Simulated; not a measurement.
What HF and r²SCAN cost for CH5BN

CH5BN (SMILES [BH3-][NH+]=[CH-]) has 8 atoms, and is taken here with a charge of −1 and with spin multiplicity 1. A run at the r²SCAN-D4/def2-SVPD level (100 basis functions) finished in 3.6 s, on 2 threads of an AMD EPYC (Zen 3). Every run below took under ten seconds.

Neighbour distances include: C–N 1.30 Å, B–N 1.55 Å, N–H 1.02 Å, C–H 1.13 Å. Single points, run with an electronic-structure code. Each one ran with 2 threads of an AMD EPYC (Zen 3).

Method     Basis                      Energy (hartree)  Wall time  Notes
r²SCAN-D4  def2-SVPD (100 functions)  −120.51996        3.6 s      no search from other starts
HF         STO-3G (20 functions)      −118.23688        0.50 s

No ratio is drawn from the two times, since the runs differ in settings.

The r²SCAN-D4/def2-SVPD run was launched with:
    dft run input.yaml --threads 2 --pin off --max-ram 4350MiB --events-out events.jsonl --progress --plain --runs-dir runs

Each time is the wall time of a single run on a shared host, where other jobs can slow it. The program was a development build of December 2026, and later builds may differ in speed. Unless noted, its times include a search for a lower state from other starts. The results hold for the settings shown, and need not be converged.
